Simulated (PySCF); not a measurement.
# C3H12GeSi at 3 levels of theory: results, times and hardware

C3H12GeSi (SMILES [CH3][GeH2][CH](C)[SiH3]) has 17 atoms, and is taken here as neutral and with spin multiplicity 1. An NMR calculation at the PBE0/pcSseg-1 level (176 basis functions) took 24 s in PySCF, on 1 thread of an Arm Neoverse V1. Every run below took under a minute.

Neighbour distances include: Ge–C 1.97 to 1.99 Å, Si–C 1.90 Å, C–C 1.53 Å, Ge–H 1.51 to 1.52 Å. NMR calculations, run with PySCF 2.14.0 (with in-house routines). Settings: pcSseg-1 (176 functions); density fitting. Hardware for each run: 1 thread of an Arm Neoverse V1.
- BP86 (also field gradients): 36 s; mean C shielding 177.6 ppm, mean H shielding 29.50 ppm, HOMO–LUMO gap 6.66 eV
- PW91 (also fields on a grid): 42 s; mean C shielding 177.0 ppm, mean H shielding 29.47 ppm, HOMO–LUMO gap 6.59 eV
- PBE0 (also field gradients): 24 s; mean C shielding 184.3 ppm, mean H shielding 29.61 ppm, HOMO–LUMO gap 8.60 eV

No ratio to BP86 is drawn for PBE0, since the runs differ in settings.

Each time is the wall time of a single run on a host shared with other jobs, which makes it rough. The results hold for the settings shown, and need not be converged.
